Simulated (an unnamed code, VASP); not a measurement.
# The cost of calculations on CaHBr

The system is a crystal of composition CaHBr. A relaxation of cell and atoms at the r²SCAN+rVV10 level (6 atoms, 12×12×4 k mesh) finished in 40 s in the unnamed code, on 2 threads of an AMD EPYC 7R13 (Zen 3).

Starting cell: 6 atoms, space group P6_3mc, edges of 3.901, 3.901 and 9.619 Å, angles of 90°, 90° and 120°, 21.12 Å³ per atom. Relaxation of cell and atoms, run with the unnamed code. Settings: plane waves to 500 eV with PAW; a 12×12×4 k mesh; no spin polarisation. r²SCAN+rVV10 took 40 s on 2 threads of an AMD EPYC 7R13 (Zen 3). Result: relaxed volume 21.52 Å³/atom, gap 3.72 eV.

The cell is the same as at the start above. Single point with forces, stress and fields on a grid, computed with VASP 6.6.1. Settings: plane waves to 500 eV with PAW (Br, Ca_sv, H); a 6×6×2 k mesh; no spin polarisation; PBEsol. Result: gap 3.16 eV, pressure 0.1 GPa, largest force 0.011 eV/Å.

The r²SCAN+rVV10 run was launched with `dft run input.yaml --threads 2 --pin off --max-ram 20275MiB --backend cpu --events-out ev --progress --plain --runs-dir out`.

Times are wall-clock times, each measured once on a host shared with other jobs, which makes it rough. The unnamed code was a development build of December 2026, and later builds may differ in speed. Gaps are read on the k mesh, which can miss the band edges. The results hold for the settings shown, and need not be converged.
